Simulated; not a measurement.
The cost of calculations on C6H8FP

C6H8FP (SMILES C=CP1CC=C(F)C1) has 16 atoms, and is taken here as neutral and with spin multiplicity 1. A run at the r²SCAN-D4/def2-SVP level (156 basis functions) took 2.5 s, on 4 threads of an Arm Neoverse V1. Every run below took under ten seconds.

Neighbour distances: C–P 1.84 to 1.89 Å, C–F 1.35 Å, C–C 1.32 to 1.49 Å, C–H 1.08 to 1.09 Å. Single points, computed with an electronic-structure code. Each one ran with 4 threads of an Arm Neoverse V1.

Method     Basis                     Energy (hartree)  Wall time  Notes
r²SCAN-D4  def2-SVP (156 functions)  −674.03244        2.5 s      no search from other starts
HF         STO-3G (52 functions)     −664.00183        0.24 s

No cost ratio is given, since the runs differ in settings.

The r²SCAN-D4/def2-SVP run was launched with:
    dft run input.yaml --threads 4 --pin off --max-ram 7830MiB --events-out events.jsonl --progress --plain --runs-dir runs

Each time is the wall time of a single run on a host shared with other jobs, which makes it rough. The program was a development build of December 2026, and later builds may differ in speed. Unless noted, its times include a search for a lower state from other starts. Results belong to these settings; their convergence is not shown here.
